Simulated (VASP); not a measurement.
What PBEsol and HSE06 cost for TaBAsSe2

The system is an interface cell of composition TaBAsSe2. A run at the HSE06 level (5 atoms, 6×6×1 k mesh) took 19 min in VASP, with 1 MPI rank on an Intel Xeon.

Cell: 5 atoms, edges of 3.382, 3.382 and 21.540 Å, angles of 90°, 90° and 120°. Single points with forces, stress and fields on a grid, computed with VASP 6.6.1. Settings: plane waves to 420 eV with PAW (As, B, Se, Ta_pv); no spin polarisation.

Method  k mesh   Gap (eV)  Largest force (eV/Å)  Wall time  Hardware
PBEsol  12×12×1  none      0.101                 2.3 min    1 MPI rank, Intel Xeon (Emerald Rapids)
HSE06   6×6×1    none      0.179                 19 min     1 MPI rank, Intel Xeon

No ratio is drawn from the two times, since the runs differ in hardware and settings. The time of HSE06 includes a first step with PBE, which took 44 s.

Each step of the HSE06 run was launched with:
    mpirun -np 1 vasp_std > vasp.out

Each time is the wall time of a single run on a shared host, where other jobs can slow it. Results belong to these settings; their convergence is not shown here.
